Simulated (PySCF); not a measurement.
# The cost of calculations on GeSiO2Cl4

GeSiO2Cl4 has 8 atoms, and is taken here as neutral and with spin multiplicity 1. An NMR calculation at the PBE0/pcSseg-1 level (195 basis functions) finished in 47 s in PySCF, on 1 thread of an Intel Xeon Platinum 8488C (Sapphire Rapids). Every run below took under a minute.

Neighbour distances include: Ge–Cl 2.06 to 2.07 Å, Ge–Si 2.50 Å, Ge–O 1.82 Å, Si–Cl 1.97 Å. NMR calculations with field gradients, computed with PySCF 2.14.0 (with in-house routines). Settings: density fitting. Hardware for each run: 1 thread of an Intel Xeon Platinum 8488C (Sapphire Rapids).
- OPBE (6-31G*, 150 functions; continuum solvent, acetonitrile; also a triplet excitation): 31 s; HOMO–LUMO gap 4.89 eV
- PBE0 (pcSseg-1, 195 functions): 47 s; HOMO–LUMO gap 7.28 eV

No cost ratio is given, since the runs differ in settings.

Each time is the wall time of a single run on a shared host, where other jobs can slow it. The results hold for the settings shown, and need not be converged.
